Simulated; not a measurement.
# Timings for C4H8N2Si: r²SCAN, CCSD(T) and more

C4H8N2Si (SMILES Nc1c[nH]c([SiH3])c1) has 15 atoms, and is taken here as neutral and with spin multiplicity 1. A run at the CCSD(T)/def2-SVP level (142 basis functions) finished in 18 s, on 2 threads of an Intel Xeon 6975P-C (Granite Rapids). Every run below took under a minute.

Neighbour distances include: Si–C 1.86 Å, C–N 1.37 to 1.39 Å, C–C 1.39 to 1.42 Å, Si–H 1.50 Å. Single points, computed with an electronic-structure code. Hardware for each run: 2 threads of an Intel Xeon 6975P-C (Granite Rapids).
- MP2 (def2-TZVPP, 340 functions; 11 frozen orbitals): 15 s; energy −555.23058 hartree, correlation energy −1.18258 hartree
- CCSD(T) (def2-SVP, 142 functions; 11 frozen orbitals): 18 s; energy −554.70511 hartree, correlation energy −1.05467 hartree

No cost ratio is given, since the runs differ in settings.

Another geometry was used too. Neighbour distances include: Si–C 1.86 Å, C–N 1.36 to 1.40 Å, C–C 1.38 to 1.41 Å, Si–H 1.47 Å. Single point, computed with an electronic-structure code. Settings: def2-SVP (142 functions); no search from other starts. r²SCAN-D4 took 2.5 s on 2 threads of an Intel Xeon 6975P-C (Granite Rapids). Result: energy −555.75574 hartree, HOMO–LUMO gap 4.29 eV.

The CCSD(T)/def2-SVP run was launched with `dft run input.yaml --threads 2 --pin off --max-ram 5220MiB --events-out events.jsonl --progress --plain --runs-dir runs`.

Times are wall-clock times, each measured once on a shared host, where other jobs can slow it. The times of the program are those of a development build of December 2026. Unless noted, its times include a search for a lower state from other starts. Results belong to these settings; their convergence is not shown here.
